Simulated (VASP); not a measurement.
Timings for Li3B2SbO6: PBE and r²SCAN

The system is a periodic cell of composition Li3B2SbO6. A run at the r²SCAN level (24 atoms, 5×4×3 k mesh) needed 10 min in VASP, on one NVIDIA H100 GPU and 1 MPI rank on an AMD EPYC 7R13 (Zen 3).

Cell: 24 atoms, space group P-1, edges of 4.901, 7.540 and 8.369 Å, angles of 64.9°, 85.7° and 85.8°, 11.63 Å³ per atom. Single points with forces, stress and field gradients, computed with VASP 6.6.1. Settings: a 5×4×3 k mesh; no spin polarisation. Each one ran with one NVIDIA H100 GPU and 1 MPI rank on an AMD EPYC 7R13 (Zen 3).

Method  Basis                          Gap (eV)  Pressure (GPa)  Largest force (eV/Å)  Wall time
PBE     PAW (B, Li_sv, O, Sb), 650 eV  3.02      −0.7            0.144                 6.0 min
r²SCAN  PAW (B, Li_sv, O, Sb), 520 eV  3.37      –               0.451                 10 min

No ratio is drawn from the two times, since the runs differ in settings. The time of r²SCAN includes a first step with PBE, which took 5.0 min. A busy host probably lengthened the run of PBE.

Each step of the r²SCAN run was launched with:
    mpirun -np 1 vasp_std > vasp.out

Times are wall-clock times, each measured once on a host shared with other jobs, which makes it rough. Other jobs may have used the GPU too. Gaps are read on the k mesh, which can miss the band edges. The results hold for the settings shown, and need not be converged.
